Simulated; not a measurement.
# Timings for C2H5LiN: PBE, CCSD(T) and more

C2H5LiN has 9 atoms, and is taken here with a charge of +1 and with spin multiplicity 1. A run at the CCSD(T)/def2-TZVPP level (182 basis functions) needed 33 s, on 2 threads of an Arm Neoverse V1.

Neighbour distances: C–N 1.27 to 1.46 Å, Li–N 1.93 Å, C–H 1.09 Å. Single points, run with an electronic-structure code. Settings: def2-TZVPP (182 functions). Hardware for each run: 2 threads of an Arm Neoverse V1.

| Method | Energy (hartree) | Correlation energy (hartree) | HOMO–LUMO gap (eV) | Wall time | Notes |
| --- | --- | --- | --- | --- | --- |
| PBE-D4 | −141.14272 | – | – | 1.9 s |  |
| r²SCAN-D4 | −141.25411 | – | – | 3.6 s |  |
| B3LYP-D4 | −141.36060 | – | – | 2.5 s |  |
| PBE0-D4 | −141.16055 | – | 7.96 | 2.4 s |  |
| ωB97M-V | −141.26747 | – | – | 8.0 s |  |
| CCSD(T) | −141.04646 | −0.62581 | – | 33 s | 3 frozen orbitals |

With matching settings and hardware, r²SCAN-D4 took about 2.0 times as long as PBE-D4, ωB97M-V about 4.3 times and CCSD(T) about 18 times.

The CCSD(T) run was launched with `dft run in.yaml --threads 2 --pin off --events-out ev --progress --plain --max-ram 4352MiB`.

Times are wall-clock times, each measured once on a shared host, where other jobs can slow it. The program was a development build of December 2026, and later builds may differ in speed. Unless noted, its times include a search for a lower state from other starts. Results belong to these settings; their convergence is not shown here.
